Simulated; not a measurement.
The cost of calculations on Al3H3O3Br6

Al3H3O3Br6 has 15 atoms, and is taken here as neutral and with spin multiplicity 1. A run at the PBE0-D4/def2-SVP level (303 basis functions) took 22 s, on 4 threads of an Arm Neoverse V2, building on an earlier run. Every run below took under a minute.

Neighbour distances: Al–Br 2.24 to 2.27 Å, Al–O 1.85 Å, O–H 0.97 Å. Single points, computed with an electronic-structure code. Settings: no search from other starts. Hardware for each run: 4 threads of an Arm Neoverse V2.

Method     Basis                     Energy (hartree)  HOMO–LUMO gap (eV)  Dipole (D)  Wall time  Notes
PBE-D4     def2-SVP (303 functions)  −16395.23167      5.23                3.27        11 s       started from an earlier run; also forces
r²SCAN-D4  def2-SVP (303 functions)  −16397.98533      5.99                –           21 s       started from an earlier run
HF         STO-3G (153 functions)    −16209.20558      15.13               –           3.6 s
PBE0-D4    def2-SVP (303 functions)  −16395.85542      7.39                –           22 s       started from an earlier run

No ratio to PBE-D4/def2-SVP is drawn for r²SCAN-D4/def2-SVP or PBE0-D4/def2-SVP, since the runs differ in settings.

The PBE0-D4/def2-SVP run was launched with:
    dft run in.yaml --threads 4 --pin off --events-out ev --progress --plain --max-ram 6963MiB

Each time is the wall time of a single run on a shared host, where other jobs can slow it. The times of the program are those of a development build of December 2026. Results belong to these settings; their convergence is not shown here.
